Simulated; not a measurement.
# What r²SCAN and CCSD(T) cost for SiPH3Se

SiPH3Se (SMILES [PH2+]=[SiH][Se]) has 6 atoms, and is taken here with a charge of +1 and with spin multiplicity 2. A run at the CCSD(T)/def2-SVP level (83 basis functions) finished in 24 s, on 1 thread of an Arm Neoverse V1. Every run below took under a minute.

Neighbour distances: Si–Se 2.18 Å, Si–P 2.23 Å, P–H 1.42 Å, Si–H 1.48 Å. Single points, run with an electronic-structure code. Settings: unrestricted. Each one ran with 1 thread of an Arm Neoverse V1.

| Method | Basis | Energy (hartree) | Correlation energy (hartree) | Wall time | Notes |
| --- | --- | --- | --- | --- | --- |
| PBE0 | def2-TZVPD (170 functions) | −3033.39108 | – | 31 s | also forces |
| MP2 | def2-TZVPP (174 functions) | −3031.51561 | −0.48859 | 27 s | 19 frozen orbitals |
| CCSD(T) | def2-SVP (83 functions) | −3030.96741 | −0.46400 | 24 s | 19 frozen orbitals |

No ratio to PBE0/def2-TZVPD is drawn for MP2/def2-TZVPP or CCSD(T)/def2-SVP, since the runs differ in settings.

Another geometry was used too. Neighbour distances: Si–Se 2.13 Å, Si–P 2.28 Å, P–H 1.39 Å, Si–H 1.46 Å. Single point, computed with an electronic-structure code. Settings: def2-SVP (83 functions); unrestricted; no search from other starts. r²SCAN-D4 took 6.0 s on 1 thread of an Arm Neoverse V1. Result: energy −3033.34650 hartree.

The CCSD(T)/def2-SVP run was launched with `dft run input.yaml --threads 1 --pin off --max-ram 2610MiB --events-out events.jsonl --progress --plain --runs-dir runs`.

Times are wall-clock times, each measured once on a host shared with other jobs, which makes it rough. The times of the program are those of a development build of December 2026. Unless noted, its times include a search for a lower state from other starts. The results hold for the settings shown, and need not be converged.
